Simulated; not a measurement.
# What HF and r²SCAN cost for C4H6Be

C4H6Be has 11 atoms, and is taken here as neutral and with spin multiplicity 1. A run at the r²SCAN-D4/def2-SVP level (95 basis functions) finished in 0.70 s, on 2 threads of an Intel Xeon 6975P-C (Granite Rapids). Every run below took under ten seconds.

Neighbour distances: C–C 1.21 to 1.54 Å, Be–C 1.77 to 2.10 Å, C–H 1.05 to 1.09 Å, Be–H 1.29 Å. Single points, computed with an electronic-structure code. Each run used 2 threads of an Intel Xeon 6975P-C (Granite Rapids).

| Method | Basis | Energy (hartree) | Wall time | Notes |
| --- | --- | --- | --- | --- |
| r²SCAN-D4 | def2-SVP (95 functions) | −170.43806 | 0.70 s | no search from other starts |
| HF | STO-3G (31 functions) | −167.44870 | 0.10 s |  |

No cost ratio is given, since the runs differ in settings.

The r²SCAN-D4/def2-SVP run was launched with `dft run input.yaml --threads 2 --pin off --max-ram 4350MiB --events-out events.jsonl --progress --plain --runs-dir runs`.

Each time is the wall time of a single run on a shared host, where other jobs can slow it. The times of the program are those of a development build of December 2026. Unless noted, its times include a search for a lower state from other starts. The results hold for the settings shown, and need not be converged.
